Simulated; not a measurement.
# The cost of calculations on CH7NSi2

CH7NSi2 has 11 atoms, and is taken here as neutral and with spin multiplicity 1. A run at the CCSD(T)/def2-TZVPP level (244 basis functions) took 19 s, on one NVIDIA H100 GPU and 2 threads of an AMD EPYC 7R13 (Zen 3). Every run below took under a minute.

Neighbour distances include: Si–Si 2.35 Å, Si–N 1.59 Å, C–N 1.42 Å, Si–H 1.48 to 1.49 Å. Single points, run with an electronic-structure code.

| Method | Basis | Energy (hartree) | Correlation energy (hartree) | HOMO–LUMO gap (eV) | Wall time | Hardware | Notes |
| --- | --- | --- | --- | --- | --- | --- | --- |
| BLYP-D4 | def2-TZVPP (244 functions) | −676.03431 | – | – | 2.9 s | 2 threads, AMD EPYC 7R13 (Zen 3) |  |
| PBE-D4 | def2-TZVPP (244 functions) | −675.64353 | – | – | 3.0 s | 2 threads, AMD EPYC 7R13 (Zen 3) |  |
| B97M-V | def2-TZVPP (244 functions) | −675.90385 | – | – | 11 s | 2 threads, AMD EPYC 7R13 (Zen 3) |  |
| r²SCAN-D4 | def2-TZVPP (244 functions) | −675.95108 | – | – | 4.7 s | 2 threads, AMD EPYC 7R13 (Zen 3) |  |
| B3LYP-D4 | def2-TZVPP (244 functions) | −676.12495 | – | – | 3.5 s | 2 threads, AMD EPYC 7R13 (Zen 3) |  |
| PBE0-D4 | def2-TZVPP (244 functions) | −675.70459 | – | 4.72 | 4.5 s | 2 threads, AMD EPYC 7R13 (Zen 3) |  |
| ωB97M-V | def2-TZVPP (244 functions) | −675.95926 | – | – | 11 s | 2 threads, AMD EPYC 7R13 (Zen 3) |  |
| B2PLYP | def2-TZVPP (244 functions) | −675.73453 | – | – | 9.0 s | 2 threads, AMD EPYC 7R13 (Zen 3) | 12 frozen orbitals |
| MP2 | def2-QZVPP (464 functions) | −674.95465 | −0.67436 | – | 18 s | 1 × NVIDIA H100 + 2 threads, AMD EPYC 7R13 (Zen 3) | 12 frozen orbitals |
| RPA@PBE | def2-TZVPP (244 functions) | −675.31256 | −1.11331 | – | 9.5 s | 2 threads, AMD EPYC 7R13 (Zen 3) | 12 frozen orbitals |
| CCSD(T) | def2-TZVPP (244 functions) | −674.96745 | −0.70991 | – | 19 s | 1 × NVIDIA H100 + 2 threads, AMD EPYC 7R13 (Zen 3) | 12 frozen orbitals |

With matching settings and hardware, ωB97M-V/def2-TZVPP took about as long as B97M-V/def2-TZVPP, and B2PLYP/def2-TZVPP about 0.86 times as long. A ratio under one can come from fewer iterations or a quieter host. No ratio to B97M-V/def2-TZVPP is drawn for some of the others, because of different hardware or settings or possibly different loads on the hosts. A busy host probably lengthened the runs of MP2/def2-QZVPP and CCSD(T)/def2-TZVPP.

The CCSD(T)/def2-TZVPP run was launched with `dft run in.yaml --threads 2 --pin off --events-out ev --progress --plain --max-ram 32768MiB --backend cuda --devices 0, --max-vram 18GiB`.

Each time is the wall time of a single run on a host shared with other jobs, which makes it rough. Other jobs may have used the GPU too. The program was a development build of December 2026, and later builds may differ in speed. Unless noted, its times include a search for a lower state from other starts. The results hold for the settings shown, and need not be converged.
